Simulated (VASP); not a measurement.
# The cost of calculations on Si2O3Cl2

The system is a periodic cell of composition Si2O3Cl2. A run at the r²SCAN level (28 atoms, 3×3×3 k mesh) took 32 min in VASP, with 1 MPI rank on an Intel Xeon Platinum 8124M (Skylake/Cascade Lake).

Cell: 28 atoms, space group R-3, edges of 8.671 Å, angles of 95.8°, 22.90 Å³ per atom. Single points with forces, stress and field gradients, run with VASP 6.6.1. Settings: plane waves to 520 eV with PAW (Cl, O, Si); a 3×3×3 k mesh; no spin polarisation.
- PBE: 13 min with 1 MPI rank on an Intel Xeon Platinum 8488C (Sapphire Rapids); gap 5.68 eV, pressure 0.1 GPa, largest force 0.014 eV/Å
- r²SCAN: 32 min with 1 MPI rank on an Intel Xeon Platinum 8124M (Skylake/Cascade Lake); gap 6.33 eV, pressure −2.4 GPa, largest force 0.326 eV/Å

No ratio is drawn from the two times, since the runs differ in hardware and settings. From PBE to r²SCAN the gap goes from 5.68 to 6.33 eV. The time of r²SCAN includes a first step with PBE, which took 5.8 min.

Each step of the r²SCAN run was launched with `mpirun -np 1 vasp_std > vasp.out`.

Times are wall-clock times, each measured once on a shared host, where other jobs can slow it. Gaps are read on the k mesh, which can miss the band edges. The results hold for the settings shown, and need not be converged.
